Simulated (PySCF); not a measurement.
# How long does PBE0 take for C6H6F4?

C6H6F4 (SMILES C=CC(=C(C)F)C(F)(F)F) has 16 atoms, and is taken here as neutral and with spin multiplicity 1. An NMR calculation at the PBE0/def2-SVP level (170 basis functions) took 22 s in PySCF, on 1 thread of an Arm Neoverse V1. Every run below took under five minutes.

Neighbour distances: C–F 1.34 to 1.35 Å, C–C 1.33 to 1.50 Å, C–H 1.08 to 1.09 Å. NMR calculations, run with PySCF 2.14.0 (with in-house routines). Settings: density fitting.

| Method | Basis | Mean C shielding (ppm) | Mean H shielding (ppm) | HOMO–LUMO gap (eV) | Wall time | Hardware | Notes |
| --- | --- | --- | --- | --- | --- | --- | --- |
| BP86 | 6-31++G** (216 functions) | 85.6 | 27.54 | 3.83 | 90 s | 1 thread, Arm Neoverse N1 |  |
| PBE0 | def2-SVP (170 functions) | 84.6 | 27.63 | 5.84 | 22 s | 1 thread, Arm Neoverse V1 | continuum solvent, cyclohexane |

No ratio is drawn from the two times, since the runs differ in hardware and settings.

Times are wall-clock times, each measured once on a shared host, where other jobs can slow it. The results hold for the settings shown, and need not be converged.
